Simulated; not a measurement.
# How long does CCSD(T) take for CH4FGaSe?

CH4FGaSe has 8 atoms, and is taken here with a charge of +1 and with spin multiplicity 2. A run at the CCSD(T)/def2-TZVPP level (214 basis functions) finished in 15 s, on one NVIDIA H100 GPU and 2 threads of an AMD EPYC 7R13 (Zen 3). Every run below took under a minute.

Neighbour distances include: Ga–Se 2.32 Å, Ga–F 1.76 Å, Ga–C 1.95 Å, Se–H 1.47 Å. Single points, run with an electronic-structure code. Settings: unrestricted.

| Method | Basis | Energy (hartree) | Correlation energy (hartree) | Wall time | Hardware | Notes |
| --- | --- | --- | --- | --- | --- | --- |
| PBE-D4 | def2-TZVPP (214 functions) | −4465.76932 | – | 21 s | 2 threads, AMD EPYC 7R13 (Zen 3) |  |
| r²SCAN-D4 | def2-TZVPP (214 functions) | −4466.48197 | – | 44 s | 2 threads, AMD EPYC 7R13 (Zen 3) |  |
| B3LYP-D4 | def2-TZVPP (214 functions) | −4466.66357 | – | 55 s | 2 threads, AMD EPYC 7R13 (Zen 3) |  |
| PBE0-D4 | def2-TZVPP (214 functions) | −4465.88857 | – | 22 s | 2 threads, AMD EPYC 7R13 (Zen 3) |  |
| ωB97M-V | def2-TZVPP (214 functions) | −4466.27584 | – | 42 s | 2 threads, AMD EPYC 7R13 (Zen 3) |  |
| B2PLYP | def2-TZVPP (214 functions) | −4465.73314 | – | 52 s | 2 threads, AMD EPYC 7R13 (Zen 3) | 20 frozen orbitals |
| MP2 | def2-QZVPP (412 functions) | −4464.13553 | −1.47215 | 20 s | 1 × NVIDIA H100 + 2 threads, AMD EPYC 7R13 (Zen 3) | 20 frozen orbitals |
| CCSD(T) | def2-TZVPP (214 functions) | −4463.50893 | −0.94041 | 15 s | 1 × NVIDIA H100 + 2 threads, AMD EPYC 7R13 (Zen 3) | 20 frozen orbitals |

No ratio to PBE-D4/def2-TZVPP is drawn for the higher levels, because of different hardware or settings or searches for a lower state. A busy host probably lengthened the runs of B3LYP-D4/def2-TZVPP, MP2/def2-QZVPP and CCSD(T)/def2-TZVPP.

The CCSD(T)/def2-TZVPP run was launched with `dft run in.yaml --threads 2 --pin off --events-out ev --progress --plain --max-ram 32768MiB --backend cuda --devices 0, --max-vram 18GiB`.

Times are wall-clock times, each measured once on a shared host, where other jobs can slow it. Other jobs may have used the GPU too. The program was a development build of December 2026, and later builds may differ in speed. Unless noted, its times include a search for a lower state from other starts. The results hold for the settings shown, and need not be converged.
